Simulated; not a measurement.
The cost of calculations on Si32C31As

The system is a supercell of composition Si32C31As with a charge of +1 per cell. A run at the HSE06 level (64 atoms, 1×1×1 shifted k mesh) needed 16 s, on one NVIDIA GB300 GPU and 8 threads of an Arm Neoverse V2. Every run below took under a minute.

Cell: 64 atoms, edges of 8.714 Å, angles of 90°, 10.34 Å³ per atom. Single points with forces and populations, computed with an electronic-structure code. Settings: no spin polarisation.

Method  Basis        k mesh         Gap (eV)  Largest force (eV/Å)  Wall time  Hardware                                            Notes
PBE     PAW, 420 eV  1×1×1 shifted  2.08      0.017                 6.5 s      1 × NVIDIA H100 + 2 threads, AMD EPYC 7R13 (Zen 3)  symmetry off; also analysis of states
PBEsol  PAW, 420 eV  3×3×3          0.83      0.127                 12 s       1 × NVIDIA H100 + 2 threads, AMD EPYC 7R13 (Zen 3)
r²SCAN  PAW, 500 eV  1×1×1 shifted  2.46      0.251                 4.1 s      1 × NVIDIA GB300 + 8 threads, Arm Neoverse V2       symmetry off; also analysis of states
HSE06   PAW, 420 eV  1×1×1 shifted  –         0.137                 16 s       1 × NVIDIA GB300 + 8 threads, Arm Neoverse V2       symmetry off; also analysis of states

No ratio to PBE is drawn for r²SCAN or HSE06, since the runs differ in hardware or settings. At one k point in this cell, the results of HSE06 may be off.

The HSE06 run was launched with:
    dft run in.yaml --threads 8 --pin off --max-ram 118750MiB --runs-dir r --events-out ev --progress --plain --backend cuda --devices 0,

Times are wall-clock times, each measured once on a shared host, where other jobs can slow it. Other jobs may have used the GPU too. The times of the program are those of a development build of December 2026. Gaps lie between the cell's highest filled and lowest empty level on the k mesh. The 1×1×1 mesh is coarse, and a denser one would cost more. Results belong to these settings; their convergence is not shown here.
